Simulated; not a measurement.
# How long does r²SCAN take for GaPNHF?

GaPNHF (SMILES F[P-][N+]#[Ga-2].[H+]) has 5 atoms, and is taken here with a charge of −1 and with spin multiplicity 1. A run at the r²SCAN-D4/def2-SVPD level (113 basis functions) took 1.9 s, on 2 threads of an Arm Neoverse V1.

Neighbour distances: Ga–N 1.97 Å, P–F 1.79 Å, P–N 1.51 Å. No bond of normal length joins GaPNF and H, which come within 2.07 Å. Single points, computed with an electronic-structure code. Each run used 2 threads of an Arm Neoverse V1.

| Method | Basis | Energy (hartree) | Wall time | Notes |
| --- | --- | --- | --- | --- |
| r²SCAN-D4 | def2-SVPD (113 functions) | −2420.88176 | 1.9 s | no search from other starts |
| HF | STO-3G (38 functions) | −2389.86535 | 0.70 s |  |

No cost ratio is given, since the runs differ in settings.

The r²SCAN-D4/def2-SVPD run was launched with `dft run input.yaml --threads 2 --pin off --max-ram 4350MiB --events-out events.jsonl --progress --plain --runs-dir runs`.

Each time is the wall time of a single run on a shared host, where other jobs can slow it. The program was a development build of December 2026, and later builds may differ in speed. Unless noted, its times include a search for a lower state from other starts. The results hold for the settings shown, and need not be converged.
